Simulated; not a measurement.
# B7O9 at 3 levels of theory: results, times and hardware

B7O9 has 16 atoms, and is taken here with a charge of +1 and with spin multiplicity 1. A run at the PBE0-D4/def2-TZVP level (496 basis functions) needed 24 s, on 4 threads of an Arm Neoverse V2, building on an earlier run. Every run below took under a minute.

Neighbour distances: B–O 1.21 to 1.48 Å. Single points, computed with an electronic-structure code. Settings: def2-TZVP (496 functions); no search from other starts; started from an earlier run. Hardware for each run: 4 threads of an Arm Neoverse V2.

| Method | Energy (hartree) | HOMO–LUMO gap (eV) | Wall time | Notes |
| --- | --- | --- | --- | --- |
| PBE-D4 | −850.69219 | 1.11 | 13 s | also forces |
| r²SCAN-D4 | −851.22411 | 1.79 | 19 s |  |
| PBE0-D4 | −850.69963 | 3.30 | 24 s |  |

No ratio to PBE-D4 is drawn for r²SCAN-D4 or PBE0-D4, since the runs differ in settings.

The PBE0-D4 run was launched with `dft run in.yaml --threads 4 --pin off --events-out ev --progress --plain --max-ram 6963MiB`.

Times are wall-clock times, each measured once on a shared host, where other jobs can slow it. The times of the program are those of a development build of December 2026. Results belong to these settings; their convergence is not shown here.
